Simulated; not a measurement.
C3H5BF2O: results and run times by method

C3H5BF2O (SMILES O=CCCB(F)F) has 12 atoms, and is taken here as neutral and with spin multiplicity 1. A run at the CCSD(T)/def2-SVP level (123 basis functions) finished in 25 s, on 2 threads of an Intel Xeon at 2.7 GHz.

Neighbour distances include: C–O 1.22 Å, B–F 1.34 to 1.35 Å, C–C 1.50 to 1.54 Å, B–C 1.60 Å. Single points, computed with an electronic-structure code. Each run used 2 threads of an Intel Xeon at 2.7 GHz.

Method   Basis                       Energy (hartree)  Correlation energy (hartree)  Wall time  Notes
MP2      def2-TZVPP (287 functions)  −416.56674        −1.31823                      11 s       7 frozen orbitals
CCSD(T)  def2-SVP (123 functions)    −415.86044        −1.10804                      25 s       7 frozen orbitals

No ratio is drawn from the two times, since the runs differ in settings.

Another geometry was used too. Neighbour distances include: C–O 1.20 Å, B–F 1.32 Å, C–C 1.50 to 1.53 Å, B–C 1.58 Å. Single point, computed with an electronic-structure code. Settings: def2-SVP (123 functions); no search from other starts. r²SCAN-D4 took 2.6 s on 2 threads of an Intel Xeon at 2.7 GHz. Result: energy −416.68540 hartree.

The CCSD(T)/def2-SVP run was launched with:
    dft run input.yaml --threads 2 --pin off --max-ram 4350MiB --events-out events.jsonl --progress --plain --runs-dir runs

Times are wall-clock times, each measured once on a host shared with other jobs, which makes it rough. The program was a development build of December 2026, and later builds may differ in speed. Unless noted, its times include a search for a lower state from other starts. The results hold for the settings shown, and need not be converged.
